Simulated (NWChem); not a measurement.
# C2H3F2O at 2 levels of theory: results, times and hardware

C2H3F2O (SMILES [O-]CC(F)F) has 8 atoms, and is taken here with a charge of −1 and with spin multiplicity 1. A run at the B3LYP/6-31G* level (81 basis functions) finished in 45 s in NWChem, on 1 thread of an Intel Xeon Platinum 8259CL (Cascade Lake). Every run below took under a minute.

Neighbour distances: C–F 1.37 to 1.38 Å, C–O 1.29 Å, C–C 1.58 Å, C–H 1.10 to 1.15 Å. Single points with forces, computed with NWChem 7.3.0. Each run used 1 thread of an Intel Xeon Platinum 8259CL (Cascade Lake).

| Method | Basis | Energy (hartree) | HOMO–LUMO gap (eV) | Wall time | Notes |
| --- | --- | --- | --- | --- | --- |
| HF | 3-21G (51 functions) | −349.22432 | 15.36 | 3.9 s |  |
| B3LYP | 6-31G* (81 functions) | −352.88367 | 7.16 | 45 s | Cartesian functions |

No ratio is drawn from the two times, since the runs differ in settings. The highest filled level lies above zero in at least one run, where the extra charge is then held only by the finite basis.

The B3LYP/6-31G* run was launched with `python run.py`.

Each time is the wall time of a single run on a shared host, where other jobs can slow it. Results belong to these settings; their convergence is not shown here.
